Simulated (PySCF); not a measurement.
# How long does PBE0 take for C8H9N?

C8H9N (SMILES [H]N=CC1=CC=CC=CC1) has 18 atoms, and is taken here as neutral and with spin multiplicity 1. An NMR calculation at the PBE0/pcSseg-1 level (198 basis functions) finished in 81 s in PySCF, on 1 thread of an Intel Xeon Platinum 8175M (Skylake). Every run below took under five minutes.

Neighbour distances: C–N 1.26 Å, C–C 1.34 to 1.50 Å, N–H 1.02 Å, C–H 1.08 to 1.09 Å. NMR calculations, run with PySCF 2.14.0 (with in-house routines). Settings: pcSseg-1 (198 functions); density fitting. Each one ran with 1 thread of an Intel Xeon Platinum 8175M (Skylake).
- OLYP (continuum solvent, dichloromethane): 30 s; mean C shielding 62.5 ppm, mean H shielding 25.34 ppm, HOMO–LUMO gap 3.18 eV
- PBE0 (also field gradients, a triplet excitation and fields on a grid): 81 s; mean C shielding 61.1 ppm, mean H shielding 25.38 ppm, HOMO–LUMO gap 4.97 eV

No cost ratio is given, since the runs differ in settings.

Each time is the wall time of a single run on a host shared with other jobs, which makes it rough. Results belong to these settings; their convergence is not shown here.
